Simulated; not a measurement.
The cost of calculations on CoN3H6

CoN3H6 has 10 atoms, and is taken here with a charge of −1 and with spin multiplicity 6, which need not be its ground state. A run at the PBE0-D4/def2-TZVPD level (213 basis functions) needed 13 s, on 4 threads of an Intel Xeon 6975P-C (Granite Rapids).

Neighbour distances: Co–N 1.82 Å, N–H 1.02 Å. Single points, computed with an electronic-structure code. Settings: def2-TZVPD (213 functions); unrestricted; no search from other starts. Each one ran with 4 threads of an Intel Xeon 6975P-C (Granite Rapids).

Method     Energy (hartree)  Wall time  Notes
PBE-D4     −1550.27505       3.0 s      started from an earlier run
r²SCAN-D4  −1550.58885       11 s       started from an earlier run
PBE0-D4    −1550.25111       13 s

No ratio to PBE-D4 is drawn for r²SCAN-D4 or PBE0-D4, because of different settings or a start from an earlier run. The highest filled level lies above zero in at least one run, where the extra charge is then held only by the finite basis.

The PBE0-D4 run was launched with:
    dft run in.yaml --threads 4 --pin off --events-out ev --progress --plain --max-ram 4787MiB

Each time is the wall time of a single run on a host shared with other jobs, which makes it rough. The program was a development build of December 2026, and later builds may differ in speed. Results belong to these settings; their convergence is not shown here.
